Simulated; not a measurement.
# What r²SCAN and CCSD(T) cost for C4H6BNO

C4H6BNO (SMILES BC1COC1C#N) has 13 atoms, and is taken here as neutral and with spin multiplicity 1. A run at the CCSD(T)/def2-SVP level (128 basis functions) needed 23 s, on 2 threads of an Intel Xeon Platinum 8259CL (Cascade Lake). Every run below took under a minute.

Neighbour distances include: C–O 1.43 to 1.44 Å, C–N 1.16 Å, C–C 1.47 to 1.56 Å, B–C 1.55 Å. Single points, run with an electronic-structure code. Each one ran with 2 threads of an Intel Xeon Platinum 8259CL (Cascade Lake).

| Method | Basis | Energy (hartree) | Correlation energy (hartree) | Wall time | Notes |
| --- | --- | --- | --- | --- | --- |
| MP2 | def2-TZVPP (301 functions) | −310.15530 | −1.15770 | 13 s | 7 frozen orbitals |
| CCSD(T) | def2-SVP (128 functions) | −309.67179 | −1.02897 | 23 s | 7 frozen orbitals |

No ratio is drawn from the two times, since the runs differ in settings.

Another geometry was used too. Neighbour distances include: C–O 1.43 Å, C–N 1.14 Å, C–C 1.45 to 1.56 Å, B–C 1.57 Å. Single point, run with an electronic-structure code. Settings: def2-SVP (128 functions); no search from other starts. r²SCAN-D4 took 3.0 s on 2 threads of an Intel Xeon Platinum 8259CL (Cascade Lake). Result: energy −310.34557 hartree, HOMO–LUMO gap 4.15 eV.

The CCSD(T)/def2-SVP run was launched with `dft run input.yaml --threads 2 --pin off --max-ram 5220MiB --events-out events.jsonl --progress --plain --runs-dir runs`.

Times are wall-clock times, each measured once on a host shared with other jobs, which makes it rough. The program was a development build of December 2026, and later builds may differ in speed. Unless noted, its times include a search for a lower state from other starts. The results hold for the settings shown, and need not be converged.
